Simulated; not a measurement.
# C4H9FOSi at 3 levels of theory: results, times and hardware

C4H9FOSi (SMILES FC1CCC([SiH3])O1) has 16 atoms, and is taken here as neutral and with spin multiplicity 1. A run at the CCSD(T)/def2-SVP level (147 basis functions) needed 88 s, on 2 threads of an Intel Xeon at 2.5 GHz (Skylake/Cascade Lake). Every run below took under five minutes.

Neighbour distances include: Si–C 1.90 Å, C–F 1.38 Å, C–O 1.37 to 1.44 Å, C–C 1.51 to 1.54 Å. Single points, run with an electronic-structure code. Hardware for each run: 2 threads of an Intel Xeon at 2.5 GHz (Skylake/Cascade Lake).
- MP2 (def2-TZVPP, 354 functions; 11 frozen orbitals): 40 s; energy −621.35935 hartree, correlation energy −1.28073 hartree
- CCSD(T) (def2-SVP, 147 functions; 11 frozen orbitals): 88 s; energy −620.70618 hartree, correlation energy −1.11637 hartree

No cost ratio is given, since the runs differ in settings.

Another geometry was used too. Neighbour distances include: Si–C 1.91 Å, C–F 1.40 Å, C–O 1.36 to 1.45 Å, C–C 1.52 to 1.53 Å. Single point, computed with an electronic-structure code. Settings: def2-SVP (147 functions); no search from other starts. r²SCAN-D4 took 5.1 s on 2 threads of an Intel Xeon at 2.5 GHz (Skylake/Cascade Lake). Result: energy −621.84528 hartree, HOMO–LUMO gap 6.98 eV.

The CCSD(T)/def2-SVP run was launched with `dft run input.yaml --threads 2 --pin off --max-ram 5220MiB --events-out events.jsonl --progress --plain --runs-dir runs`.

Times are wall-clock times, each measured once on a host shared with other jobs, which makes it rough. The program was a development build of December 2026, and later builds may differ in speed. Unless noted, its times include a search for a lower state from other starts. The results hold for the settings shown, and need not be converged.
